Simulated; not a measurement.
# What PBE and PBE0 cost for B2Si2

B2Si2 has 4 atoms, and is taken here as neutral and with spin multiplicity 1. A run at the PBE0-D4/def2-TZVP level (136 basis functions) needed 1.1 s, on 4 threads of an Arm Neoverse V2, building on an earlier run. Every run below took under five minutes.

Neighbour distances: B–Si 1.88 Å, B–B 1.51 Å. Single points, computed with an electronic-structure code. Settings: def2-TZVP (136 functions); no search from other starts; started from an earlier run. Hardware for each run: 4 threads of an Arm Neoverse V2.

| Method | Energy (hartree) | HOMO–LUMO gap (eV) | Wall time | Notes |
| --- | --- | --- | --- | --- |
| PBE-D4 | −628.13157 | 1.13 | 0.95 s | also forces |
| r²SCAN-D4 | −628.39485 | 1.24 | 1.6 s |  |
| PBE0-D4 | −628.16688 | 2.25 | 1.1 s |  |
| r²SCANh-D4 | −628.38326 | 1.67 | 1.6 s |  |
| ωB97X-V | −628.33480 | 5.64 | 1.9 min |  |

No ratio to PBE-D4 is drawn for the higher levels, since the runs differ in settings.

The PBE0-D4 run was launched with `dft run in.yaml --threads 4 --pin off --events-out ev --progress --plain --max-ram 3916MiB`.

Times are wall-clock times, each measured once on a host shared with other jobs, which makes it rough. The times of the program are those of a development build of December 2026. The results hold for the settings shown, and need not be converged.
